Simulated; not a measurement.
# The cost of calculations on Ba3N

The system is a crystal of composition Ba3N. A relaxation of cell and atoms at the r²SCAN level (8 atoms, 6×6×6 k mesh) finished in 7.2 min, on 1 thread of an Arm Neoverse V1. Every run below took under ten minutes.

Starting cell: 8 atoms, space group P6_3/mcm, edges of 7.796, 7.796 and 7.111 Å, angles of 90°, 90° and 120°, 46.78 Å³ per atom. Relaxations of cell and atoms, computed with an electronic-structure code. Settings: a 6×6×6 k mesh; no spin polarisation. Hardware for each run: 1 thread of an Arm Neoverse V1.
- PBE-D3(BJ) (plane waves to 420 eV with PAW; also fields on a grid): 3.4 min; relaxed volume 42.87 Å³/atom, no gap
- r²SCAN (plane waves to 500 eV with PAW): 7.2 min; relaxed volume 46.00 Å³/atom, no gap

No ratio is drawn from the two times, since the runs differ in settings.

The r²SCAN run was launched with `dft run input.yaml --threads 1 --pin off --max-ram 2560MiB --backend cpu --events-out ev --progress --plain --runs-dir out`.

Times are wall-clock times, each measured once on a shared host, where other jobs can slow it. The times of the program are those of a development build of December 2026. Results belong to these settings; their convergence is not shown here.
